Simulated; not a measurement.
# The cost of calculations on Cu4Br3

Cu4Br3 has 7 atoms, and is taken here with a charge of +1 and with spin multiplicity 1. A run at the MP2/def2-TZVP level (324 basis functions) needed 20 s, on 4 threads of an Intel Xeon 6975P-C (Granite Rapids), building on an earlier run.

Neighbour distances: Cu–Br 2.30 to 2.46 Å, Cu–Cu 2.44 to 2.68 Å. Single points, computed with an electronic-structure code. Settings: no search from other starts. Each one ran with 4 threads of an Intel Xeon 6975P-C (Granite Rapids).

| Method | Basis | Energy (hartree) | Correlation energy (hartree) | HOMO–LUMO gap (eV) | Wall time | Notes |
| --- | --- | --- | --- | --- | --- | --- |
| PBE-D4 | def2-TZVP (324 functions) | −14282.53494 | – | 2.81 | 4.8 s | started from an earlier run |
| revPBE-D4 | def2-TZVP (324 functions) | −14283.60582 | – | 2.83 | 5.5 s | started from an earlier run |
| r²SCAN-D4 | def2-TZVP (324 functions) | −14284.56363 | – | 3.14 | 11 s | started from an earlier run |
| HF | 6-31G (189 functions) | −14270.72132 | – | 11.36 | 5.0 s |  |
| B3LYP-D4 | 6-31G (189 functions) | −14282.49128 | – | 3.86 | 6.5 s |  |
| HSE06-D4 | def2-TZVP (324 functions) | −14282.78507 | – | 4.42 | 16 s | started from an earlier run |
| PBE0-D4 | def2-TZVP (324 functions) | −14282.78341 | – | 5.19 | 21 s | started from an earlier run; also forces |
| MP2 | def2-TZVP (324 functions) | −14275.61429 | −2.56679 | – | 20 s | 63 frozen orbitals; started from an earlier run |

With matching settings and hardware, B3LYP-D4/6-31G took about 1.3 times as long as HF/6-31G. No ratio to HF/6-31G is drawn for HSE06-D4/def2-TZVP, PBE0-D4/def2-TZVP or MP2/def2-TZVP, since the runs differ in settings.

The MP2/def2-TZVP run was launched with `dft run in.yaml --threads 4 --pin off --events-out ev --progress --plain --max-ram 6963MiB`.

Each time is the wall time of a single run on a shared host, where other jobs can slow it. The program was a development build of December 2026, and later builds may differ in speed. The results hold for the settings shown, and need not be converged.
